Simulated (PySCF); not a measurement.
# ThH2O2 at 2 levels of theory: results, times and hardware

ThH2O2 has 5 atoms, and is taken here with a charge of +2 and with spin multiplicity 1. A run at the TPSS level (125 basis functions) finished in 11 s in PySCF, on 2 threads of an Arm Neoverse V1, building on an earlier run. Every run below took under a minute.

Neighbour distances: Th–O 1.97 Å, Th–H 2.95 Å, O–H 0.98 Å. Single points with forces, computed with PySCF 2.14.0. Settings: Th Stuttgart RSC 1997 with ECP60, O def2-SVP, H def2-SVP (125 functions); density fitting; started from an earlier run. Hardware for each run: 2 threads of an Arm Neoverse V1.
- PBE: 8.0 s; energy −558.51552 hartree, HOMO–LUMO gap 5.27 eV
- TPSS: 11 s; energy −558.53580 hartree, HOMO–LUMO gap 5.50 eV

No ratio is drawn from the two times, because of a start from an earlier run.

The TPSS run was launched with `OMP_NUM_THREADS=2 python run.py`.

Times are wall-clock times, each measured once on a host shared with other jobs, which makes it rough. The results hold for the settings shown, and need not be converged.
